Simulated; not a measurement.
C2H7GaO3: results and run times by method

C2H7GaO3 (SMILES COC[O][GaH][OH]) has 13 atoms, and is taken here as neutral and with spin multiplicity 1. A run at the r²SCAN-D4/def2-SVP level (137 basis functions) took 3.6 s, on 2 threads of an Arm Neoverse V2. Every run below took under ten seconds.

Neighbour distances include: Ga–O 1.71 to 1.78 Å, C–O 1.38 to 1.41 Å, Ga–H 1.50 Å, O–H 0.95 Å. Single points, run with an electronic-structure code. Each run used 2 threads of an Arm Neoverse V2.

Method     Basis                     Energy (hartree)  HOMO–LUMO gap (eV)  Wall time  Notes
r²SCAN-D4  def2-SVP (137 functions)  −2230.32676       5.81                3.6 s      no search from other starts
HF         STO-3G (50 functions)     −2201.32514       –                   0.34 s

No cost ratio is given, since the runs differ in settings.

The r²SCAN-D4/def2-SVP run was launched with:
    dft run input.yaml --threads 2 --pin off --max-ram 6090MiB --events-out events.jsonl --progress --plain --runs-dir runs

Times are wall-clock times, each measured once on a host shared with other jobs, which makes it rough. The times of the program are those of a development build of December 2026. Unless noted, its times include a search for a lower state from other starts. Results belong to these settings; their convergence is not shown here.
